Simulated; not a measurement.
# GeSiH5S: results and run times by method

GeSiH5S (SMILES [SiH3][GeH2][S-]) has 8 atoms, and is taken here with a charge of −1 and with spin multiplicity 1. A run at the CCSD(T)/def2-SVPD level (129 basis functions) took 27 s, on 2 threads of an Intel Xeon at 2.5 GHz (Skylake/Cascade Lake). Every run below took under a minute.

Neighbour distances: Ge–S 2.14 Å, Ge–Si 2.41 Å, Ge–H 1.57 Å, Si–H 1.50 to 1.51 Å. Single points, run with an electronic-structure code. Hardware for each run: 2 threads of an Intel Xeon at 2.5 GHz (Skylake/Cascade Lake).

| Method | Basis | Energy (hartree) | Correlation energy (hartree) | Wall time | Notes |
| --- | --- | --- | --- | --- | --- |
| MP2 | def2-TZVPPD (238 functions) | −2765.40538 | −0.58028 | 14 s | 19 frozen orbitals |
| CCSD(T) | def2-SVPD (129 functions) | −2764.88687 | −0.55706 | 27 s | 19 frozen orbitals |

No ratio is drawn from the two times, since the runs differ in settings.

Another geometry was used too. Neighbour distances: Ge–S 2.10 Å, Ge–Si 2.34 Å, Ge–H 1.58 Å, Si–H 1.47 Å. Single point, run with an electronic-structure code. Settings: def2-SVPD (129 functions); no search from other starts. r²SCAN-D4 took 3.9 s on 2 threads of an Intel Xeon at 2.5 GHz (Skylake/Cascade Lake). Result: energy −2767.24057 hartree.

The CCSD(T)/def2-SVPD run was launched with `dft run input.yaml --threads 2 --pin off --max-ram 4350MiB --events-out events.jsonl --progress --plain --runs-dir runs`.

Times are wall-clock times, each measured once on a shared host, where other jobs can slow it. The program was a development build of December 2026, and later builds may differ in speed. Unless noted, its times include a search for a lower state from other starts. Results belong to these settings; their convergence is not shown here.
